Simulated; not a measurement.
# Timings for C2H8CaSi: r²SCAN, CCSD(T) and more

C2H8CaSi has 12 atoms, and is taken here as neutral and with spin multiplicity 1. A run at the CCSD(T)/def2-SVP level (110 basis functions) took 11 s, on 2 threads of an Arm Neoverse V2. Every run below took under a minute.

Neighbour distances include: Ca–Si 3.22 Å, Ca–C 2.41 to 2.87 Å, Si–C 1.85 to 1.95 Å, Ca–H 2.04 Å. Single points, computed with an electronic-structure code. Each one ran with 2 threads of an Arm Neoverse V2.

| Method | Basis | Energy (hartree) | Correlation energy (hartree) | HOMO–LUMO gap (eV) | Dipole (D) | Wall time | Notes |
| --- | --- | --- | --- | --- | --- | --- | --- |
| PBE0 | def2-TZVPD (225 functions) | −1047.71038 | – | 4.38 | 3.37 | 9.6 s | also forces |
| MP2 | def2-TZVPP (252 functions) | −1046.80533 | −0.71185 | – | – | 6.6 s | 12 frozen orbitals |
| CCSD(T) | def2-SVP (110 functions) | −1046.42413 | −0.60788 | – | – | 11 s | 12 frozen orbitals |

No ratio to PBE0/def2-TZVPD is drawn for MP2/def2-TZVPP or CCSD(T)/def2-SVP, since the runs differ in settings.

Another geometry was used too. Neighbour distances include: Ca–Si 2.92 Å, Ca–C 2.31 to 2.98 Å, Si–C 1.84 to 1.92 Å, Ca–H 1.79 Å. Single point, run with an electronic-structure code. Settings: def2-SVP (110 functions); no search from other starts. r²SCAN-D4 took 2.8 s on 2 threads of an Arm Neoverse V2. Result: energy −1047.70409 hartree.

The CCSD(T)/def2-SVP run was launched with `dft run input.yaml --threads 2 --pin off --max-ram 4350MiB --events-out events.jsonl --progress --plain --runs-dir runs`.

Times are wall-clock times, each measured once on a host shared with other jobs, which makes it rough. The program was a development build of December 2026, and later builds may differ in speed. Unless noted, its times include a search for a lower state from other starts. The results hold for the settings shown, and need not be converged.
